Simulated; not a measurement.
# What r²SCAN and CCSD(T) cost for C2H9Si2

C2H9Si2 (SMILES C[SiH](C)[SiH2]) has 13 atoms, and is taken here as neutral and with spin multiplicity 2. A run at the CCSD(T)/def2-SVP level (109 basis functions) took 44 s, on 2 threads of an Arm Neoverse N1. Every run below took under a minute.

Neighbour distances: Si–Si 2.34 Å, Si–C 1.88 to 1.89 Å, Si–H 1.50 Å, C–H 1.10 Å. Single points, run with an electronic-structure code. Settings: unrestricted. Hardware for each run: 2 threads of an Arm Neoverse N1.

| Method | Basis | Energy (hartree) | Correlation energy (hartree) | Dipole (D) | Wall time | Notes |
| --- | --- | --- | --- | --- | --- | --- |
| PBE0 | def2-TZVPD (241 functions) | −660.28304 | – | 1.22 | 26 s | also forces |
| MP2 | def2-TZVPP (272 functions) | −659.46319 | −0.59173 | – | 16 s | 12 frozen orbitals |
| CCSD(T) | def2-SVP (109 functions) | −659.14177 | −0.56253 | – | 44 s | 12 frozen orbitals |

No ratio to PBE0/def2-TZVPD is drawn for MP2/def2-TZVPP or CCSD(T)/def2-SVP, since the runs differ in settings.

Another geometry was used too. Neighbour distances: Si–Si 2.28 Å, Si–C 1.90 to 1.91 Å, Si–H 1.46 to 1.48 Å, C–H 1.09 Å. Single point, computed with an electronic-structure code. Settings: def2-SVP (109 functions); unrestricted; no search from other starts. r²SCAN-D4 took 6.3 s on 2 threads of an Arm Neoverse N1. Result: energy −660.23215 hartree.

The CCSD(T)/def2-SVP run was launched with `dft run input.yaml --threads 2 --pin off --max-ram 4350MiB --events-out events.jsonl --progress --plain --runs-dir runs`.

Times are wall-clock times, each measured once on a host shared with other jobs, which makes it rough. The program was a development build of December 2026, and later builds may differ in speed. Unless noted, its times include a search for a lower state from other starts. The results hold for the settings shown, and need not be converged.
